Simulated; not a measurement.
Ta2O5: results and run times by method

Ta2O5 has 7 atoms, and is taken here with a charge of +1 and with spin multiplicity 2. A run at the CCSD(T)/def2-SVP level (134 basis functions) finished in 4.6 min, on 4 threads of an Arm Neoverse V1, building on an earlier run. Every run below took under five minutes.

Neighbour distances: Ta–Ta 2.87 Å, Ta–O 1.71 to 2.45 Å, O–O 1.45 Å. Single points, computed with an electronic-structure code. Settings: unrestricted; no search from other starts; core potential; started from an earlier run. Each one ran with 4 threads of an Arm Neoverse V1.

Method      Basis                      Energy (hartree)  Correlation energy (hartree)  Wall time  Notes
BLYP-D4     def2-TZVP (235 functions)  −490.18516        –                             6.0 s
PBE-D4      def2-TZVP (235 functions)  −489.92718        –                             7.5 s      also forces
r²SCAN-D4   def2-TZVP (235 functions)  −490.09611        –                             18 s
PBE0-D4     def2-TZVP (235 functions)  −489.76596        –                             13 s
r²SCANh-D4  def2-TZVP (235 functions)  −490.00803        –                             16 s
ωB97X-V     def2-TZVP (235 functions)  −489.96614        –                             69 s
MP2         def2-TZVP (235 functions)  −488.96192        −1.90703                      13 s       5 frozen orbitals
CCSD(T)     def2-SVP (134 functions)   −488.09049        −1.55569                      4.6 min    5 frozen orbitals

No ratio to PBE-D4/def2-TZVP is drawn for the higher levels, since the runs differ in settings. The T1 diagnostic reaches 0.049, so coupled cluster is less dependable here than usual.

The CCSD(T)/def2-SVP run was launched with:
    dft run in.yaml --threads 4 --pin off --events-out ev --progress --plain --max-ram 4787MiB

Each time is the wall time of a single run on a shared host, where other jobs can slow it. The times of the program are those of a development build of December 2026. The results hold for the settings shown, and need not be converged.
